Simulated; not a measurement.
# CH3BMg at 2 levels of theory: results, times and hardware

CH3BMg has 6 atoms, and is taken here as neutral and with spin multiplicity 3, which need not be its ground state. A run at the PBE0/def2-TZVPD level (136 basis functions) needed 11 s, on 2 threads of an Arm Neoverse V1.

Neighbour distances include: Mg–C 2.10 Å, Mg–B 2.55 Å, B–C 1.33 Å, Mg–H 1.69 Å. Single point, run with an electronic-structure code. Settings: def2-TZVPD (136 functions); unrestricted. PBE0 took 11 s on 2 threads of an Arm Neoverse V1. Result: energy −264.45727 hartree.

Another geometry was used too. Neighbour distances include: Mg–C 2.13 Å, Mg–B 2.27 Å, B–C 1.35 Å, Mg–H 1.63 Å. Single point, computed with an electronic-structure code. Settings: def2-SVP (61 functions); unrestricted; no search from other starts. r²SCAN-D4 took 5.7 s on 2 threads of an Arm Neoverse V1. Result: energy −264.44900 hartree.

The PBE0/def2-TZVPD run was launched with `dft run input.yaml --threads 2 --pin off --max-ram 4350MiB --events-out events.jsonl --progress --plain --runs-dir runs`.

Each time is the wall time of a single run on a host shared with other jobs, which makes it rough. The program was a development build of December 2026, and later builds may differ in speed. Unless noted, its times include a search for a lower state from other starts. The results hold for the settings shown, and need not be converged.
